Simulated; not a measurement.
# The cost of calculations on CHClF3Si

CHClF3Si has 7 atoms, and is taken here with a charge of +1 and with spin multiplicity 1. A run at the r²SCAN-D4/def2-SVP level (97 basis functions) took 1.9 s, on 1 thread of an Intel Xeon 6975P-C (Granite Rapids). Every run below took under ten seconds.

Neighbour distances: C–Cl 1.62 Å, Si–F 1.59 to 1.68 Å, C–F 1.28 Å, C–H 1.09 Å. No bond of normal length joins CHClF and SiF2, which come within 2.10 Å. Single points, run with an electronic-structure code. Hardware for each run: 1 thread of an Intel Xeon 6975P-C (Granite Rapids).
- r²SCAN-D4 (def2-SVP, 97 functions; no search from other starts): 1.9 s; energy −1086.94446 hartree, HOMO–LUMO gap 2.24 eV
- HF (STO-3G, 39 functions): 0.24 s; energy −1072.00221 hartree

No cost ratio is given, since the runs differ in settings.

The r²SCAN-D4/def2-SVP run was launched with `dft run input.yaml --threads 1 --pin off --max-ram 2610MiB --events-out events.jsonl --progress --plain --runs-dir runs`.

Times are wall-clock times, each measured once on a host shared with other jobs, which makes it rough. The program was a development build of December 2026, and later builds may differ in speed. Unless noted, its times include a search for a lower state from other starts. Results belong to these settings; their convergence is not shown here.
